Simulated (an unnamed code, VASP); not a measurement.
# The cost of calculations on WSe2

The system is a sheet of composition WSe2.

Cell: 3 atoms, edges of 3.282, 3.282 and 30.482 Å, angles of 90°, 90° and 120°. Single points with analysis of states, run with the unnamed code. Settings: noncollinear spin.

| Method | Basis | k mesh | Gap (eV) | Wall time | Hardware | Notes |
| --- | --- | --- | --- | --- | --- | --- |
| PBEsol+SOC | fully relativistic PAW, 420 eV | 12×12×1 | 1.36 | 41 s | 8 threads, Arm Neoverse V1 |  |
| r²SCAN+SOC | fully relativistic PAW, 500 eV | 12×12×1 | 1.47 | 1.9 min | 8 threads, Arm Neoverse N1 |  |
| HSE06+SOC | fully relativistic PAW, 420 eV | 6×6×1 | 1.79 | 27 min | 8 threads, Arm Neoverse N1 | also fields on a grid |

No ratio to PBEsol+SOC is drawn for r²SCAN+SOC or HSE06+SOC, since the runs differ in hardware and settings.

Another structure of this composition: 3 atoms, edges of 3.328, 3.328 and 18.364 Å, angles of 90°, 90° and 120°. Single point, computed with VASP 6.6.1. Settings: plane waves to 350 eV with PAW (Se_GW, W_sv_GW); a 6×6×1 k mesh; no spin polarisation; G₀W₀@PBE (184 bands; screening to 80 eV; PRECFOCK = Fast). Result: gap 2.33 eV.

The 2.33 eV of G₀W₀@PBE is a quasiparticle gap; its starting point has 1.53 eV.

Another structure of this composition, at the start: 3 atoms, edges of 3.300, 3.300 and 17.360 Å, angles of 90°, 90° and 120°. Relaxations of the atoms and part of the cell, computed with the unnamed code. Settings: a 12×12×1 k mesh; no spin polarisation. Each run used 2 threads of an AMD EPYC 7R43 (Zen 3).

| Method | Basis | Gap (eV) | Wall time | Notes |
| --- | --- | --- | --- | --- |
| PBEsol-D3(BJ) | PAW (an earlier set), 420 eV | 1.65 | 45 s |  |
| r²SCAN | PAW (an earlier set), 500 eV | 1.65 | 91 s | also fields on a grid |

No ratio is drawn from the two times, since the runs differ in settings.

Each step of the G₀W₀@PBE run was launched with `mpirun -np 4 vasp_std > vasp.out`.

Each time is the wall time of a single run on a host shared with other jobs, which makes it rough. The unnamed code was a development build of December 2026, and later builds may differ in speed. With spin, its times can include a search for a lower state. Gaps are read on the k mesh, which can miss the band edges. Results belong to these settings; their convergence is not shown here.
